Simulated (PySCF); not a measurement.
# The cost of calculations on Si3H7O2F

Si3H7O2F (SMILES F[SiH2]O[SiH2]O[SiH3]) has 13 atoms, and is taken here as neutral and with spin multiplicity 1. An NMR calculation at the PBE0/pcSseg-1 level (158 basis functions) finished in 26 s in PySCF, on 1 thread of an Arm Neoverse V1. Every run below took under a minute.

Neighbour distances: Si–F 1.61 Å, Si–O 1.61 to 1.63 Å, Si–H 1.45 to 1.46 Å. NMR calculations, run with PySCF 2.14.0 (with in-house routines). Settings: density fitting. Each run used 1 thread of an Arm Neoverse V1.

| Method | Basis | Mean H shielding (ppm) | HOMO–LUMO gap (eV) | Wall time | Notes |
| --- | --- | --- | --- | --- | --- |
| PBE0 | pcSseg-1 (158 functions) | 26.60 | 8.81 | 26 s | also field gradients |
| ωB97X | 3-21G (80 functions) | 27.71 | 13.40 | 9.5 s | continuum solvent, acetone; also field gradients |
| ωB97X-D | 3-21G (80 functions) | 27.69 | 12.58 | 7.3 s |  |

No ratio to PBE0/pcSseg-1 is drawn for ωB97X/3-21G or ωB97X-D/3-21G, since the runs differ in settings.

Times are wall-clock times, each measured once on a host shared with other jobs, which makes it rough. The results hold for the settings shown, and need not be converged.
